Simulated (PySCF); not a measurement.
CH7Al2As2F3 at 2 levels of theory: results, times and hardware

CH7Al2As2F3 has 15 atoms, and is taken here as neutral and with spin multiplicity 1. An NMR calculation at the PBE0/pcSseg-1 level (233 basis functions) needed 2.4 min in PySCF, on 1 thread of an AMD EPYC. Every run below took under five minutes.

Neighbour distances include: Al–As 2.44 to 2.51 Å, Al–Al 3.01 Å, Al–C 2.10 Å, C–F 1.34 to 1.42 Å. NMR calculations, computed with PySCF 2.14.0 (with in-house routines). Settings: pcSseg-1 (233 functions); density fitting. Hardware for each run: 1 thread of an AMD EPYC.

Method  Mean C shielding (ppm)  Mean H shielding (ppm)  HOMO–LUMO gap (eV)  Wall time  Notes
PBE     23.3                    27.26                   4.01                1.9 min
PBE0    33.1                    27.46                   6.02                2.4 min    also field gradients and fields on a grid

No cost ratio is given, since the runs differ in settings.

Times are wall-clock times, each measured once on a shared host, where other jobs can slow it. Results belong to these settings; their convergence is not shown here.
